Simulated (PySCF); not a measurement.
# Timings for C6H9S: OPBE, PBE0 and more

C6H9S has 16 atoms, and is taken here with a charge of +1 and with spin multiplicity 1. An NMR calculation at the PBE0/IGLO-II level (221 basis functions) took 21 s in PySCF, on 1 thread of an Arm Neoverse V2. Every run below took under a minute.

Neighbour distances: C–S 1.68 to 1.83 Å, C–C 1.35 to 1.53 Å, C–H 1.08 to 1.10 Å. NMR calculations, run with PySCF 2.14.0 (with in-house routines). Settings: density fitting.

| Method | Basis | Mean C shielding (ppm) | Mean H shielding (ppm) | HOMO–LUMO gap (eV) | Wall time | Hardware | Notes |
| --- | --- | --- | --- | --- | --- | --- | --- |
| OPBE | pcSseg-1 (171 functions) | 74.1 | 27.21 | 3.35 | 43 s | 1 thread, Arm Neoverse V2 | also field gradients and a triplet excitation |
| PBE0 | IGLO-II (221 functions) | 70.2 | 27.75 | 5.15 | 21 s | 1 thread, Arm Neoverse V2 |  |
| ωB97X-D | 6-31G (85 functions) | 87.6 | 28.47 | 8.74 | 15 s | 1 thread, AMD EPYC 7R43 (Zen 3) | also field gradients |

No ratio to OPBE/pcSseg-1 is drawn for PBE0/IGLO-II or ωB97X-D/6-31G, since the runs differ in hardware or settings.

Times are wall-clock times, each measured once on a shared host, where other jobs can slow it. The results hold for the settings shown, and need not be converged.
